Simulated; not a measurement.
# C24H8CrN16 at 5 levels of theory: results, times and hardware

C24H8CrN16 has 49 atoms, and is taken here with a charge of +1 and with spin multiplicity 6, which need not be its ground state. A run at the PBE-QIDH/def2-SVP level (631 basis functions) took 28 s, on one NVIDIA H100 GPU and 2 threads of an AMD EPYC 7R13 (Zen 3), building on an earlier run. Every run below took under a minute.

Neighbour distances: Cr–N 1.99 Å, C–N 1.32 to 1.38 Å, C–C 1.41 to 1.46 Å, C–H 1.10 Å. Single points, run with an electronic-structure code. Settings: def2-SVP (631 functions); unrestricted; no search from other starts; density fitting. Each one ran with one NVIDIA H100 GPU and 2 threads of an AMD EPYC 7R13 (Zen 3).
- PBE-D4 (started from an earlier run): 19 s; energy −2836.17336 hartree
- r²SCAN-D4 (started from an earlier run): 14 s; energy −2837.38020 hartree
- HF (started from an earlier run): 21 s; energy −2826.42497 hartree
- PBE0-D4: 11 s; energy −2836.18069 hartree
- PBE-QIDH (45 frozen orbitals; started from an earlier run): 28 s; energy −2835.09971 hartree

No ratio to PBE-D4 is drawn for r²SCAN-D4, PBE0-D4 or PBE-QIDH, because of different settings or a start from an earlier run. ⟨S²⟩ of the unrestricted determinant reaches 11.96, against 8.75 for a pure spin state.

The PBE-QIDH run was launched with `dft run in.yaml --threads 2 --pin off --events-out ev --progress --plain --max-ram 31744MiB --backend cuda --devices 0, --max-vram 18GiB`.

Each time is the wall time of a single run on a host shared with other jobs, which makes it rough. Other jobs may have used the GPU too. The times of the program are those of a development build of December 2026. Results belong to these settings; their convergence is not shown here.
